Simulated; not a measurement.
# How long does BCCD(T) take for CH4Ga?

CH4Ga has 6 atoms, and is taken here as neutral and with spin multiplicity 4, which need not be its ground state. A run at the BCCD(T)/cc-pVDZ level (61 basis functions) took 19 s, on 1 thread of an Arm Neoverse V1. Every run below took under a minute.

Neighbour distances: Ga–C 1.94 Å, Ga–H 1.57 Å, C–H 1.09 Å. Single points, run with an electronic-structure code. Settings: cc-pVDZ (61 functions); unrestricted. Each one ran with 1 thread of an Arm Neoverse V1.

| Method | Energy (hartree) | Correlation energy (hartree) | Dipole (D) | Wall time | Notes |
| --- | --- | --- | --- | --- | --- |
| PBE | −1964.69105 | – | – | 12 s |  |
| r²SCAN | −1965.01251 | – | 1.17 | 36 s | also forces |
| HF | −1963.14425 | – | – | 4.0 s |  |
| B3LYP | −1965.09459 | – | – | 14 s |  |
| CAM-B3LYP | −1965.12493 | – | – | 6.5 s |  |
| r²SCAN0 | −1964.98060 | – | – | 24 s |  |
| B2PLYP | −1964.56122 | – | – | 13 s | 15 frozen orbitals |
| BCCD(T) | −1978.41157 | −0.21682 | – | 19 s | 15 frozen orbitals; scalar-relativistic |

No ratio to PBE is drawn for the higher levels, because of different settings or searches for a lower state.

The BCCD(T) run was launched with `dft run in.yaml --threads 1 --pin off --events-out ev --progress --plain --max-ram 2393MiB`.

Times are wall-clock times, each measured once on a host shared with other jobs, which makes it rough. The program was a development build of December 2026, and later builds may differ in speed. Unless noted, its times include a search for a lower state from other starts. Results belong to these settings; their convergence is not shown here.
